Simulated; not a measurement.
# The cost of calculations on BNH4O

BNH4O (SMILES BON) has 7 atoms, and is taken here as neutral and with spin multiplicity 1. A run at the r²SCAN-D4/def2-SVP level (62 basis functions) finished in 1.4 s, on 2 threads of an Arm Neoverse N1.

Neighbour distances: N–O 1.41 Å, B–O 1.32 Å, N–H 1.02 Å, B–H 1.17 to 1.18 Å. Single points, computed with an electronic-structure code. Each run used 2 threads of an Arm Neoverse N1.
- r²SCAN-D4 (def2-SVP, 62 functions; no search from other starts): 1.4 s; energy −156.97897 hartree
- HF (STO-3G, 19 functions): 0.12 s; energy −154.26744 hartree

No cost ratio is given, since the runs differ in settings.

The r²SCAN-D4/def2-SVP run was launched with `dft run input.yaml --threads 2 --pin off --max-ram 4350MiB --events-out events.jsonl --progress --plain --runs-dir runs`.

Each time is the wall time of a single run on a shared host, where other jobs can slow it. The times of the program are those of a development build of December 2026. Unless noted, its times include a search for a lower state from other starts. Results belong to these settings; their convergence is not shown here.
